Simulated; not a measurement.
CH2NaS: results and run times by method

CH2NaS (SMILES [CH]1[Na-][SH+]1) has 5 atoms, and is taken here as neutral and with spin multiplicity 2. A run at the r²SCAN-D4/def2-SVP level (57 basis functions) took 6.3 s, on 1 thread of an AMD EPYC (Zen 3). Every run below took under ten seconds.

Neighbour distances include: Na–S 3.29 Å, C–S 1.73 Å, Na–C 2.35 Å, S–H 1.35 Å. Single points, run with an electronic-structure code. Settings: unrestricted. Each run used 1 thread of an AMD EPYC (Zen 3).

Method     Basis                    Energy (hartree)  Wall time  Notes
r²SCAN-D4  def2-SVP (57 functions)  −599.41161        6.3 s      no search from other starts
HF         STO-3G (25 functions)    −591.46754        0.51 s

No cost ratio is given, since the runs differ in settings.

The r²SCAN-D4/def2-SVP run was launched with:
    dft run input.yaml --threads 1 --pin off --max-ram 2610MiB --events-out events.jsonl --progress --plain --runs-dir runs

Each time is the wall time of a single run on a shared host, where other jobs can slow it. The program was a development build of December 2026, and later builds may differ in speed. Unless noted, its times include a search for a lower state from other starts. Results belong to these settings; their convergence is not shown here.
